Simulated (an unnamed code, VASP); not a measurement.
# How long does r²SCAN take for Sc12?

The system is a slab of composition Sc12. A run at the r²SCAN level (12 atoms, 10×7×1 k mesh) took 89 min in VASP, with 1 MPI rank on an Intel Xeon.

Starting cell: 12 atoms, edges of 3.278, 5.078 and 31.140 Å, angles of 90°. Relaxation of the atoms, computed with the unnamed code. Settings: plane waves to 420 eV with PAW; a 10×7×1 k mesh; no spin polarisation; PBEsol. Result: no gap.

Another structure of this composition: 12 atoms, edges of 3.332, 5.183 and 31.388 Å, angles of 90°. Single point with forces and stress, computed with VASP 6.6.1. Settings: plane waves to 440 eV with PAW (Sc_sv); a 10×7×1 k mesh; no spin polarisation. r²SCAN took 89 min with 1 MPI rank on an Intel Xeon. Result: no gap, largest force 0.519 eV/Å.

The forces show that the atoms are well away from equilibrium. The time of r²SCAN includes a first step with PBE, which took 31 min.

Each step of the r²SCAN run was launched with `mpirun -np 1 vasp_std > vasp.out`.

Each time is the wall time of a single run on a shared host, where other jobs can slow it. The results hold for the settings shown, and need not be converged.
